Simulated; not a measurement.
C5H3NO: results and run times by method

C5H3NO (SMILES N#CC#CCC=O) has 10 atoms, and is taken here as neutral and with spin multiplicity 3, which need not be its ground state. A run at the PBE0/def2-SVPD level (167 basis functions) needed 16 s, on 2 threads of an Intel Xeon at 2.5 GHz (Skylake/Cascade Lake). Every run below took under a minute.

Neighbour distances: C–O 1.19 Å, C–N 1.16 Å, C–C 1.21 to 1.52 Å, C–H 1.11 to 1.12 Å. Single point, run with an electronic-structure code. Settings: def2-SVPD (167 functions); unrestricted. PBE0 took 16 s on 2 threads of an Intel Xeon at 2.5 GHz (Skylake/Cascade Lake). Result: energy −321.47483 hartree.

Another geometry was used too. Neighbour distances: C–O 1.19 Å, C–N 1.15 Å, C–C 1.21 to 1.52 Å, C–H 1.10 to 1.11 Å. Single point, computed with an electronic-structure code. Settings: def2-SVP (113 functions); unrestricted; no search from other starts. r²SCAN-D4 took 25 s on 2 threads of an Intel Xeon at 2.5 GHz (Skylake/Cascade Lake). Result: energy −321.62820 hartree.

The PBE0/def2-SVPD run was launched with:
    dft run input.yaml --threads 2 --pin off --max-ram 5220MiB --events-out events.jsonl --progress --plain --runs-dir runs

Each time is the wall time of a single run on a host shared with other jobs, which makes it rough. The times of the program are those of a development build of December 2026. Unless noted, its times include a search for a lower state from other starts. The results hold for the settings shown, and need not be converged.
